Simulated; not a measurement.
# What HF and r²SCAN cost for GaSi2HF

GaSi2HF (SMILES [F][GaH][Si]#[Si+]) has 5 atoms, and is taken here with a charge of +1 and with spin multiplicity 3, which need not be its ground state. A run at the r²SCAN-D4/def2-SVP level (87 basis functions) took 4.2 s, on 2 threads of an Arm Neoverse V2.

Neighbour distances: Ga–Si 2.62 Å, Ga–F 2.07 Å, Si–Si 2.30 Å, Ga–H 1.68 Å. Single points, computed with an electronic-structure code. Settings: unrestricted. Each one ran with 2 threads of an Arm Neoverse V2.

| Method | Basis | Energy (hartree) | Wall time | Notes |
| --- | --- | --- | --- | --- |
| r²SCAN-D4 | def2-SVP (87 functions) | −2603.30968 | 4.2 s | no search from other starts |
| HF | STO-3G (42 functions) | −2570.49110 | 15 s |  |

No ratio is drawn from the two times, since the runs differ in settings. ⟨S²⟩ of the unrestricted determinant reaches 3.23, against 2.00 for a pure spin state.

The r²SCAN-D4/def2-SVP run was launched with `dft run input.yaml --threads 2 --pin off --max-ram 4350MiB --events-out events.jsonl --progress --plain --runs-dir runs`.

Each time is the wall time of a single run on a shared host, where other jobs can slow it. The program was a development build of December 2026, and later builds may differ in speed. Unless noted, its times include a search for a lower state from other starts. The results hold for the settings shown, and need not be converged.
